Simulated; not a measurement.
# How long does B3LYP take for SmH12O6?

SmH12O6 has 19 atoms, and is taken here with a charge of +3 and with spin multiplicity 8, which need not be its ground state. A run at the B3LYP-D4/def2-SVP level (222 basis functions) took 85 s, on 4 threads of an Intel Xeon.

Neighbour distances: Sm–O 2.40 to 2.42 Å, O–H 0.99 Å. Single points with forces, run with an electronic-structure code. Settings: def2-SVP (222 functions); unrestricted; no search from other starts; core potential. Each run used 4 threads of an Intel Xeon.

| Method | Energy (hartree) | Wall time |
| --- | --- | --- |
| r²SCAN-D4 | −1114.98253 | 2.1 min |
| B3LYP-D4 | −1115.28659 | 85 s |

At the same numerical settings on the same kind of machine, B3LYP-D4 took about 0.67 times as long as r²SCAN-D4. A ratio under one can come from fewer iterations or a quieter host.

The B3LYP-D4 run was launched with `dft run in.yaml --threads 4 --pin off --events-out ev --progress --plain --max-ram 9574MiB`.

Times are wall-clock times, each measured once on a host shared with other jobs, which makes it rough. The program was a development build of December 2026, and later builds may differ in speed. The results hold for the settings shown, and need not be converged.
